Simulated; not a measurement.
# The cost of calculations on BaCd3Se4

The system is a crystal of composition BaCd3Se4. A run at the r²SCAN level (8 atoms, 4×4×4 k mesh) took 15 s, on 2 threads of an Arm Neoverse V2. Every run below took under a minute.

Cell: 8 atoms, space group Pm-3m, edges of 6.002 Å, angles of 90°, 27.02 Å³ per atom. Single points with forces and stress, computed with an electronic-structure code. Settings: a 4×4×4 k mesh; no spin polarisation. Each one ran with 2 threads of an Arm Neoverse V2.

| Method | Basis | Gap (eV) | Pressure (GPa) | Wall time | Notes |
| --- | --- | --- | --- | --- | --- |
| PBE | PAW, 420 eV | none | 1.1 | 9.1 s | also bands on a path |
| r²SCAN | PAW, 500 eV | 0.02 | 0.0 | 15 s |  |

No ratio is drawn from the two times, since the runs differ in settings.

The r²SCAN run was launched with `dft run input.yaml --threads 2 --pin off --max-ram 3686MiB --backend cpu --events-out ev --progress --plain --runs-dir out`.

Times are wall-clock times, each measured once on a host shared with other jobs, which makes it rough. The times of the program are those of a development build of December 2026. Gaps are read on the k mesh, which can miss the band edges. The results hold for the settings shown, and need not be converged.
